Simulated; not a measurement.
# C9H14 at 2 levels of theory: results, times and hardware

C9H14 (SMILES CC(C)(C)C1C=CC=C1) has 23 atoms, and is taken here as neutral and with spin multiplicity 3, which need not be its ground state. A run at the CAM-B3LYP-D4/cc-pVTZ level (466 basis functions) took 25 s, on one NVIDIA H100 GPU and 4 threads of an AMD EPYC 7R13 (Zen 3).

Neighbour distances: C–C 1.34 to 1.55 Å, C–H 1.08 to 1.10 Å. Single points, computed with an electronic-structure code. Settings: unrestricted. Hardware for each run: one NVIDIA H100 GPU and 4 threads of an AMD EPYC 7R13 (Zen 3).

| Method | Basis | Energy (hartree) | Dipole (D) | Wall time | Notes |
| --- | --- | --- | --- | --- | --- |
| CAM-B3LYP-D4 | cc-pVTZ (466 functions) | −351.29388 | – | 25 s | scalar-relativistic |
| ωB97X-V | def2-TZVPD (459 functions) | −351.26610 | 0.12 | 51 s | also forces |

No cost ratio is given, since the runs differ in settings. A busy host probably lengthened the run of CAM-B3LYP-D4/cc-pVTZ.

The CAM-B3LYP-D4/cc-pVTZ run was launched with `dft run in.yaml --threads 4 --pin off --events-out ev --progress --plain --max-ram 66560MiB --backend cuda --devices 0, --max-vram 37GiB`.

Each time is the wall time of a single run on a host shared with other jobs, which makes it rough. Other jobs may have used the GPU too. The times of the program are those of a development build of December 2026. Unless noted, its times include a search for a lower state from other starts. Results belong to these settings; their convergence is not shown here.
